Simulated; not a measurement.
Timings for C4H7BF2O2: r²SCAN, CCSD(T) and more

C4H7BF2O2 (SMILES CC(CB(F)F)C(=O)O) has 16 atoms, and is taken here as neutral and with spin multiplicity 1. A run at the CCSD(T)/def2-SVP level (161 basis functions) finished in 31 s, on 4 threads of an AMD EPYC 9R45 (Zen 5).

Neighbour distances include: C–O 1.20 to 1.36 Å, B–F 1.33 Å, C–C 1.52 to 1.54 Å, B–C 1.57 Å. Single points, computed with an electronic-structure code. Each run used 4 threads of an AMD EPYC 9R45 (Zen 5).

Method   Basis                       Energy (hartree)  Correlation energy (hartree)  Wall time  Notes
MP2      def2-TZVPP (377 functions)  −530.95073        −1.72356                      6.0 s      9 frozen orbitals
CCSD(T)  def2-SVP (161 functions)    −530.05019        −1.45244                      31 s       9 frozen orbitals

No ratio is drawn from the two times, since the runs differ in settings.

Another geometry was used too. Neighbour distances include: C–O 1.20 to 1.34 Å, B–F 1.32 Å, C–C 1.52 to 1.54 Å, B–C 1.58 Å. Single point, run with an electronic-structure code. Settings: def2-SVP (161 functions); no search from other starts. r²SCAN-D4 took 0.99 s on 4 threads of an AMD EPYC 9R45 (Zen 5). Result: energy −531.11522 hartree.

The CCSD(T)/def2-SVP run was launched with:
    dft run input.yaml --threads 4 --pin off --max-ram 7830MiB --events-out events.jsonl --progress --plain --runs-dir runs

Each time is the wall time of a single run on a host shared with other jobs, which makes it rough. The program was a development build of December 2026, and later builds may differ in speed. Unless noted, its times include a search for a lower state from other starts. The results hold for the settings shown, and need not be converged.
